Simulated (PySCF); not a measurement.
C7H7N2P: results and run times by method

C7H7N2P (SMILES C#Cc1pcnn1CC=C) has 17 atoms, and is taken here as neutral and with spin multiplicity 1. A TDDFT calculation at the B3LYP/def2-SVPD level (260 basis functions) needed 45 s in PySCF, on 1 thread of an Intel Xeon 6975P-C (Granite Rapids).

Neighbour distances include: C–P 1.75 to 1.76 Å, N–N 1.32 Å, C–N 1.32 to 1.46 Å, C–C 1.21 to 1.50 Å. TDDFT calculation with polarisability, run with PySCF 2.14.0 (with in-house routines). Settings: def2-SVPD (260 functions); density fitting; continuum solvent, chloroform. B3LYP (6 singlets) took 45 s on 1 thread of an Intel Xeon 6975P-C (Granite Rapids). Result: lowest singlet excitation 4.60 eV, HOMO–LUMO gap 4.98 eV.

The geometry is the same as above. NMR calculation, computed with PySCF 2.14.0 (with in-house routines). Settings: pcSseg-1 (212 functions); density fitting; continuum solvent, cyclohexane. PBE0 took 36 s on 1 thread of an Intel Xeon 6975P-C (Granite Rapids). Result: mean C shielding 64.4 ppm, mean H shielding 25.44 ppm, HOMO–LUMO gap 5.37 eV.

Each time is the wall time of a single run on a shared host, where other jobs can slow it. Results belong to these settings; their convergence is not shown here.
